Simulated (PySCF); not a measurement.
# C5H7NSe: results and run times by method

C5H7NSe (SMILES Cc1nc[se]c1C) has 14 atoms, and is taken here as neutral and with spin multiplicity 1. An NMR calculation at the PBE0/pcSseg-1 level (178 basis functions) finished in 27 s in PySCF, on 1 thread of an Arm Neoverse V1.

Neighbour distances: C–Se 1.88 to 1.89 Å, C–N 1.27 to 1.36 Å, C–C 1.37 to 1.49 Å, C–H 1.07 to 1.09 Å. NMR calculations, run with PySCF 2.14.0 (with in-house routines). Settings: density fitting. Hardware for each run: 1 thread of an Arm Neoverse V1.

| Method | Basis | Mean C shielding (ppm) | Mean H shielding (ppm) | HOMO–LUMO gap (eV) | Wall time | Notes |
| --- | --- | --- | --- | --- | --- | --- |
| PBE0 | pcSseg-1 (178 functions) | 88.0 | 28.27 | 5.86 | 27 s |  |
| ωB97X | 6-31G* (130 functions) | 105.8 | 29.22 | 10.21 | 27 s | also field gradients |

No ratio is drawn from the two times, since the runs differ in settings.

Each time is the wall time of a single run on a shared host, where other jobs can slow it. Results belong to these settings; their convergence is not shown here.
